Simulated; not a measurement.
# How long does r²SCAN take for Y3Al2?

The system is a crystal of composition Y3Al2. A run at the r²SCAN level (20 atoms, 4×4×5 k mesh) took 3.2 min, on 1 thread of an Arm Neoverse V1.

Cell: 20 atoms, space group P4_2/mnm, edges of 8.236, 8.236 and 7.678 Å, angles of 90°, 26.04 Å³ per atom. Single points with forces and stress, run with an electronic-structure code. Settings: no spin polarisation.
- PBE (plane waves to 420 eV with PAW; 2×2×4 mesh): 22 s on 1 thread of an Arm Neoverse V2; no gap, pressure −0.1 GPa, largest force 0.083 eV/Å
- r²SCAN (plane waves to 500 eV with PAW; 4×4×5 mesh; also populations, fields on a grid and field gradients): 3.2 min on 1 thread of an Arm Neoverse V1; no gap, pressure 0.1 GPa, largest force 0.040 eV/Å

No ratio is drawn from the two times, since the runs differ in hardware and settings.

The r²SCAN run was launched with `dft run input.yaml --threads 1 --pin off --max-ram 2560MiB --backend cpu --events-out ev --progress --plain --runs-dir out`.

Each time is the wall time of a single run on a host shared with other jobs, which makes it rough. The times of the program are those of a development build of December 2026. Results belong to these settings; their convergence is not shown here.
